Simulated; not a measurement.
# How long does CCSD(T) take for CH3BGa?

CH3BGa has 6 atoms, and is taken here as neutral and with spin multiplicity 2. A run at the CCSD(T)/def2-SVP level (75 basis functions) took 25 s, on 1 thread of an Arm Neoverse N1. Every run below took under a minute.

Neighbour distances include: Ga–C 2.47 Å, Ga–B 2.15 Å, B–C 1.44 Å, C–H 1.10 Å. Single points, run with an electronic-structure code. Settings: unrestricted. Each one ran with 1 thread of an Arm Neoverse N1.

| Method | Basis | Energy (hartree) | Correlation energy (hartree) | Dipole (D) | Wall time | Notes |
| --- | --- | --- | --- | --- | --- | --- |
| PBE0 | def2-TZVPD (155 functions) | −1989.22328 | – | 1.76 | 19 s | also forces |
| MP2 | def2-TZVPP (152 functions) | −1987.96198 | −0.46451 | – | 24 s | 11 frozen orbitals |
| CCSD(T) | def2-SVP (75 functions) | −1987.62648 | −0.45116 | – | 25 s | 11 frozen orbitals |

No ratio to PBE0/def2-TZVPD is drawn for MP2/def2-TZVPP or CCSD(T)/def2-SVP, since the runs differ in settings.

The CCSD(T)/def2-SVP run was launched with `dft run input.yaml --threads 1 --pin off --max-ram 2610MiB --events-out events.jsonl --progress --plain --runs-dir runs`.

Times are wall-clock times, each measured once on a shared host, where other jobs can slow it. The times of the program are those of a development build of December 2026. Unless noted, its times include a search for a lower state from other starts. The results hold for the settings shown, and need not be converged.
